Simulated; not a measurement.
# The cost of calculations on AlSiH3F

AlSiH3F has 6 atoms, and is taken here with a charge of +1 and with spin multiplicity 1. A run at the CCSD(T)/def2-TZVPP level (157 basis functions) took 12 s, on 2 threads of an Arm Neoverse V1. Every run below took under a minute.

Neighbour distances: Al–Si 2.87 Å, Si–F 2.02 Å, Si–H 1.49 Å, F–H 0.94 Å. Single points, run with an electronic-structure code. Settings: def2-TZVPP (157 functions). Each run used 2 threads of an Arm Neoverse V1.

| Method | Energy (hartree) | Correlation energy (hartree) | HOMO–LUMO gap (eV) | Wall time | Notes |
| --- | --- | --- | --- | --- | --- |
| PBE-D4 | −632.93381 | – | – | 1.4 s |  |
| r²SCAN-D4 | −633.20588 | – | – | 2.8 s |  |
| B3LYP-D4 | −633.36984 | – | – | 1.8 s |  |
| PBE0-D4 | −632.98157 | – | 3.82 | 1.7 s |  |
| ωB97M-V | −633.25252 | – | – | 6.5 s |  |
| CCSD(T) | −632.28117 | −0.46908 | – | 12 s | 11 frozen orbitals |

At the same numerical settings on the same kind of machine, r²SCAN-D4 took about 2.0 times as long as PBE-D4, ωB97M-V about 4.7 times and CCSD(T) about 8.6 times.

The CCSD(T) run was launched with `dft run in.yaml --threads 2 --pin off --events-out ev --progress --plain --max-ram 4352MiB`.

Times are wall-clock times, each measured once on a shared host, where other jobs can slow it. The program was a development build of December 2026, and later builds may differ in speed. Unless noted, its times include a search for a lower state from other starts. The results hold for the settings shown, and need not be converged.
